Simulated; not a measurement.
How long does HSE06 take for Al47N47O?

The system is a supercell of composition Al47N47O with a charge of −1 per cell. A run at the HSE06 level (95 atoms, 1×1×1 shifted k mesh) took 11 min, on 8 threads of an Arm Neoverse V1, building on an earlier run.

Cell: 95 atoms, edges of 10.842, 10.842 and 10.035 Å, angles of 90°, 90° and 120°, 10.75 Å³ per atom. Single points with forces, run with an electronic-structure code. Settings: spin-polarised; total moment held. Each one ran with 8 threads of an Arm Neoverse V1.

Method  Basis                         k mesh         Gap (eV)  Largest force (eV/Å)  Net moment (μB)  Wall time  Notes
PBE     PAW (an earlier set), 420 eV  2×2×2 shifted  0.02      0.080                 1.00             2.3 min    started from an earlier run; also populations, field gradients and analysis of states
r²SCAN  PAW (an earlier set), 500 eV  1×1×1 shifted  0.07      0.226                 1.00             72 s
HSE06   PAW (an earlier set), 420 eV  1×1×1 shifted  0.55      0.725                 1.00             11 min     started from an earlier run; also populations, field gradients and analysis of states

No ratio to PBE is drawn for r²SCAN or HSE06, since the runs differ in settings.

The HSE06 run was launched with:
    dft run input.yaml --threads 8 --pin off --max-ram 19783MiB --backend cpu --events-out ev --progress --plain --runs-dir out

Times are wall-clock times, each measured once on a shared host, where other jobs can slow it. The program was a development build of December 2026, and later builds may differ in speed. With spin, its times can include a search for a lower state. Gaps lie between the cell's highest filled and lowest empty level on the k mesh. The results hold for the settings shown, and need not be converged.
